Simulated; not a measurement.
# The cost of calculations on C4H22B18Fe

C4H22B18Fe has 45 atoms, and is taken here with a charge of −2 and with spin multiplicity 1. A run at the RPA@PBE/def2-SVP level (449 basis functions) needed 9.0 s, on one NVIDIA H100 GPU and 2 threads of an AMD EPYC 7R13 (Zen 3), building on an earlier run.

Neighbour distances include: Fe–C 2.07 to 2.08 Å, Fe–B 2.04 to 2.09 Å, B–C 1.69 to 1.71 Å, B–B 1.77 to 1.80 Å. Single points, run with an electronic-structure code. Settings: no search from other starts; started from an earlier run. Hardware for each run: one NVIDIA H100 GPU and 2 threads of an AMD EPYC 7R13 (Zen 3).
- PBE-D4 (def2-TZVP, 859 functions; density fitting; also forces): 8.6 s; energy −1876.29589 hartree, HOMO–LUMO gap 2.25 eV
- r²SCAN-D4 (def2-TZVP, 859 functions; density fitting): 8.5 s; energy −1877.01808 hartree, HOMO–LUMO gap 2.60 eV
- BHLYP-D4 (def2-TZVP, 859 functions; density fitting): 10 s; energy −1876.90751 hartree, HOMO–LUMO gap 7.08 eV
- PBE0-D4 (def2-TZVP, 859 functions; density fitting): 6.5 s; energy −1876.40769 hartree, HOMO–LUMO gap 5.00 eV
- MP2 (def2-SVP, 449 functions; 27 frozen orbitals): 6.5 s; energy −1873.35662 hartree, correlation energy −2.94612 hartree
- RPA@PBE (def2-SVP, 449 functions; 27 frozen orbitals): 9.0 s; energy −1874.80559 hartree, correlation energy −4.66162 hartree

No ratio to PBE-D4/def2-TZVP is drawn for the higher levels, since the runs differ in settings. The highest filled level lies above zero in at least one run, where the extra charge is then held only by the finite basis.

The RPA@PBE/def2-SVP run was launched with `dft run in.yaml --threads 2 --pin off --events-out ev --progress --plain --max-ram 22528MiB --backend cuda --devices 0, --max-vram 18GiB`.

Times are wall-clock times, each measured once on a shared host, where other jobs can slow it. Other jobs may have used the GPU too. The times of the program are those of a development build of December 2026. Results belong to these settings; their convergence is not shown here.
